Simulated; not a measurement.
# CH5B2Cl: results and run times by method

CH5B2Cl has 9 atoms, and is taken here as neutral and with spin multiplicity 1. A run at the CCSD(T)/def2-TZVPP level (205 basis functions) finished in 64 s, on 2 threads of an Arm Neoverse V1.

Neighbour distances include: B–C 1.44 Å, B–B 1.71 Å, Cl–H 1.29 Å, C–H 1.07 Å. No bond of normal length joins CH4B2 and HCl, which come within 2.36 Å. Single points, computed with an electronic-structure code. Settings: def2-TZVPP (205 functions). Each one ran with 2 threads of an Arm Neoverse V1.

| Method | Energy (hartree) | Correlation energy (hartree) | HOMO–LUMO gap (eV) | Wall time | Notes |
| --- | --- | --- | --- | --- | --- |
| PBE-D4 | −550.69027 | – | – | 2.2 s |  |
| r²SCAN-D4 | −550.92895 | – | – | 4.4 s |  |
| B3LYP-D4 | −551.05931 | – | – | 2.8 s |  |
| PBE0-D4 | −550.74800 | – | 8.30 | 3.0 s |  |
| ωB97M-V | −550.94117 | – | – | 9.0 s |  |
| CCSD(T) | −550.29918 | −0.65272 | – | 64 s | 8 frozen orbitals |

With matching settings and hardware, r²SCAN-D4 took about 2.0 times as long as PBE-D4, ωB97M-V about 4.1 times and CCSD(T) about 29 times.

The CCSD(T) run was launched with `dft run in.yaml --threads 2 --pin off --events-out ev --progress --plain --max-ram 4352MiB`.

Times are wall-clock times, each measured once on a host shared with other jobs, which makes it rough. The times of the program are those of a development build of December 2026. Unless noted, its times include a search for a lower state from other starts. Results belong to these settings; their convergence is not shown here.
